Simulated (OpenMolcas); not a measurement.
# What PBE and CCSD(T) cost for CH3Li

CH3Li has 5 atoms, and is taken here with a charge of +1 and with spin multiplicity 2. A run at the CCSD(T)/STO-3G level (13 basis functions) took 2.5 s in OpenMolcas, on 1 thread of an Arm Neoverse V1. Every run below took under ten seconds.

Neighbour distances: Li–C 1.91 Å, C–H 1.09 to 1.10 Å. Single points, computed with OpenMolcas 26.06. Settings: STO-3G (13 functions). Each run used 1 thread of an Arm Neoverse V1.

| Method | Energy (hartree) | Wall time | Notes |
| --- | --- | --- | --- |
| PBE | −46.45074 | 6.6 s | unrestricted |
| SVWN5 | −45.99514 | 5.1 s | unrestricted |
| r²SCAN | −46.51537 | 7.8 s | unrestricted |
| HF | −46.22631 | 1.9 s | unrestricted |
| B3LYP | −46.54698 | 6.6 s | unrestricted |
| M06-2X | −46.53367 | 8.4 s | unrestricted |
| PBE0 | −46.47306 | 6.0 s | unrestricted |
| CCSD(T) | −46.29357 | 2.5 s | 1 frozen orbital; restricted open-shell |

At the same numerical settings on the same kind of machine, r²SCAN took about 1.2 times as long as PBE, and PBE0 about as long. No ratio to PBE is drawn for CCSD(T), since the runs differ in settings.

The CCSD(T) run was launched with `pymolcas run.input > run.log`.

Times are wall-clock times, each measured once on a host shared with other jobs, which makes it rough. The results hold for the settings shown, and need not be converged.
